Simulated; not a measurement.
# The cost of calculations on CaGeNBr

CaGeNBr (SMILES [Ge-]#[N+][Ca][Br]) has 4 atoms, and is taken here as neutral and with spin multiplicity 1. A run at the CCSD(T)/def2-TZVPP level (163 basis functions) finished in 54 s, on 2 threads of an Intel Xeon Platinum 8488C (Sapphire Rapids).

Neighbour distances: Ca–Br 2.64 Å, Ge–N 1.70 Å, Ca–N 2.15 Å. Single points, run with an electronic-structure code. Each run used 2 threads of an Intel Xeon Platinum 8488C (Sapphire Rapids).
- PBE0 (def2-TZVPD, 184 functions; also forces): 6.0 s; energy −5382.83332 hartree, HOMO–LUMO gap 5.32 eV, dipole 4.02 D
- CCSD(T) (def2-TZVPP, 163 functions; 24 frozen orbitals): 54 s; energy −5380.08831 hartree, correlation energy −0.96157 hartree

No cost ratio is given, since the runs differ in settings.

Another geometry was used too. Neighbour distances: Ca–Br 2.55 Å, Ge–N 1.64 Å, Ca–N 2.09 Å. Single point, run with an electronic-structure code. Settings: def2-SVP (102 functions); no search from other starts. r²SCAN-D4 took 1.5 s on 2 threads of an Intel Xeon Platinum 8488C (Sapphire Rapids). Result: energy −5382.83600 hartree.

The CCSD(T)/def2-TZVPP run was launched with `dft run input.yaml --threads 2 --pin off --max-ram 4350MiB --events-out events.jsonl --progress --plain --runs-dir runs`.

Times are wall-clock times, each measured once on a host shared with other jobs, which makes it rough. The times of the program are those of a development build of December 2026. Unless noted, its times include a search for a lower state from other starts. Results belong to these settings; their convergence is not shown here.
